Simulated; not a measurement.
# The cost of calculations on Bi2O3

The system is a crystal of composition Bi2O3. A run at the G₀W₀@PBEsol level (5 atoms, 6×6×2 k mesh) needed 33 s, on one NVIDIA H100 GPU and 2 threads of an AMD EPYC 7R13 (Zen 3).

Cell: 5 atoms, space group P-3m1, edges of 3.854, 3.854 and 5.927 Å, angles of 90°, 90° and 120°, 15.25 Å³ per atom. Single points, run with an electronic-structure code. Settings: no spin polarisation.

| Method | Basis | k mesh | Gap (eV) | Pressure (GPa) | Largest force (eV/Å) | Wall time | Hardware | Notes |
| --- | --- | --- | --- | --- | --- | --- | --- | --- |
| PBE | PAW, 420 eV | 6×6×4 | 1.13 | 4.7 | 0.180 | 0.92 s | 4 threads, Arm Neoverse V1 | also forces and stress |
| r²SCAN | PAW, 500 eV | 8×8×5 | 1.65 | 0.6 | 0.060 | 17 s | 1 thread, Intel Xeon at 2.3 GHz | also forces, stress and bands on a path |
| HSE06 | PAW, 420 eV | 6×6×4 | 1.98 | −0.9 | 0.211 | 1.9 min | 1 × NVIDIA H100 + 2 threads, AMD EPYC 7R13 (Zen 3) | also forces, stress and bands on a path |
| PBE0 | PAW, 420 eV | 6×6×4 | 2.64 | −0.9 | 0.215 | 97 s | 1 × NVIDIA H100 + 2 threads, AMD EPYC 7R13 (Zen 3) | also forces, stress, bands on a path and fields on a grid |
| G₀W₀@PBEsol | PAW, 420 eV | 6×6×2 | 1.58 | – | – | 33 s | 1 × NVIDIA H100 + 2 threads, AMD EPYC 7R13 (Zen 3) | 383 empty bands; screening to 170 eV; contour deformation |

No ratio to PBE is drawn for the higher levels, since the runs differ in hardware and settings. The gap is 0.85 eV wider with HSE06 than with PBE. The 1.58 eV of G₀W₀@PBEsol is a quasiparticle gap; its starting point has 1.05 eV. A busy host probably lengthened the run of G₀W₀@PBEsol.

Starting cell: 5 atoms, space group P-3m1, edges of 3.887, 3.887 and 6.039 Å, angles of 90°, 90° and 120°, 15.80 Å³ per atom. Relaxations of cell and atoms, run with an electronic-structure code. Settings: a 12×12×4 k mesh; no spin polarisation. Each one ran with 2 threads of an AMD EPYC 7R13 (Zen 3).

| Method | Basis | Relaxed volume (Å³/atom) | Gap (eV) | Wall time |
| --- | --- | --- | --- | --- |
| LDA | PAW, 420 eV | 14.75 | 1.07 | 20 s |
| r²SCAN | PAW, 500 eV | 15.32 | 1.48 | 37 s |

No ratio is drawn from the two times, since the runs differ in settings.

The r²SCAN (relaxation) run was launched with `dft run input.yaml --threads 2 --pin off --max-ram 20275MiB --backend cpu --events-out ev --progress --plain --runs-dir out`.

Each time is the wall time of a single run on a host shared with other jobs, which makes it rough. Other jobs may have used the GPU too. The program was a development build of December 2026, and later builds may differ in speed. Gaps are read on the k mesh, which can miss the band edges. Results belong to these settings; their convergence is not shown here.
